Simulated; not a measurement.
# Timings for Au2I: PBE, CCSD(T) and more

Au2I has 3 atoms, and is taken here as neutral and with spin multiplicity 4, which need not be its ground state. A run at the CCSD(T)/def2-SVP level (90 basis functions) needed 19 s, on 4 threads of an Arm Neoverse V2, building on an earlier run. Every run below took under a minute.

Neighbour distances: Au–Au 2.66 Å, Au–I 2.77 Å. Single points, run with an electronic-structure code. Settings: unrestricted; no search from other starts; core potential; started from an earlier run. Hardware for each run: 4 threads of an Arm Neoverse V2.

| Method | Basis | Energy (hartree) | Correlation energy (hartree) | Wall time | Notes |
| --- | --- | --- | --- | --- | --- |
| LDA | def2-TZVP (130 functions) | −568.35949 | – | 1.2 s |  |
| PBE-D4 | def2-TZVP (130 functions) | −569.23630 | – | 2.5 s |  |
| r²SCAN-D4 | def2-TZVP (130 functions) | −569.39390 | – | 6.0 s |  |
| B3LYP-D4 | def2-TZVP (130 functions) | −569.35005 | – | 4.2 s |  |
| HSE06-D4 | def2-TZVP (130 functions) | −569.15312 | – | 3.9 s |  |
| PBE0-D4 | def2-TZVP (130 functions) | −569.15486 | – | 4.2 s |  |
| MP2 | def2-TZVP (130 functions) | −567.55490 | −1.35663 | 3.1 s | 4 frozen orbitals |
| RPA@PBE | def2-TZVP (130 functions) | −567.84307 | −1.70565 | 5.5 s | 4 frozen orbitals |
| CCSD(T) | def2-SVP (90 functions) | −566.99102 | −0.82028 | 19 s | 4 frozen orbitals |

No ratio to PBE-D4/def2-TZVP is drawn for the higher levels, because of different settings or a start from an earlier run.

The CCSD(T)/def2-SVP run was launched with `dft run in.yaml --threads 4 --pin off --events-out ev --progress --plain --max-ram 3916MiB`.

Times are wall-clock times, each measured once on a host shared with other jobs, which makes it rough. The program was a development build of December 2026, and later builds may differ in speed. The results hold for the settings shown, and need not be converged.
